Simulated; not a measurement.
# Ba8Zr8CO23 at 2 levels of theory: results, times and hardware

The system is a supercell of composition Ba8Zr8CO23. A run at the HSE06 level (40 atoms, 1×1×1 shifted k mesh) took 24 s, on one NVIDIA GB300 GPU and 8 threads of an Arm Neoverse V2.

Cell: 40 atoms, edges of 8.362 Å, angles of 90°, 14.62 Å³ per atom. Single points with forces, populations and analysis of states, computed with an electronic-structure code. Settings: a 1×1×1 shifted k mesh; spin-polarised; symmetry off. Each one ran with one NVIDIA GB300 GPU and 8 threads of an Arm Neoverse V2.
- r²SCAN (plane waves to 500 eV with PAW): 6.6 s; gap 1.32 eV, largest force 0.137 eV/Å, net moment 2.00 μB
- HSE06 (plane waves to 420 eV with PAW): 24 s; gap 2.30 eV, largest force 0.247 eV/Å, net moment 2.00 μB

No ratio is drawn from the two times, since the runs differ in settings.

The HSE06 run was launched with `dft run in.yaml --threads 8 --pin off --max-ram 118750MiB --runs-dir r --events-out ev --progress --plain --backend cuda --devices 0,`.

Each time is the wall time of a single run on a host shared with other jobs, which makes it rough. Other jobs may have used the GPU too. The program was a development build of December 2026, and later builds may differ in speed. With spin, its times can include a search for a lower state. Gaps lie between the cell's highest filled and lowest empty level on the k mesh. The 1×1×1 mesh is coarse, and a denser one would cost more. The results hold for the settings shown, and need not be converged.
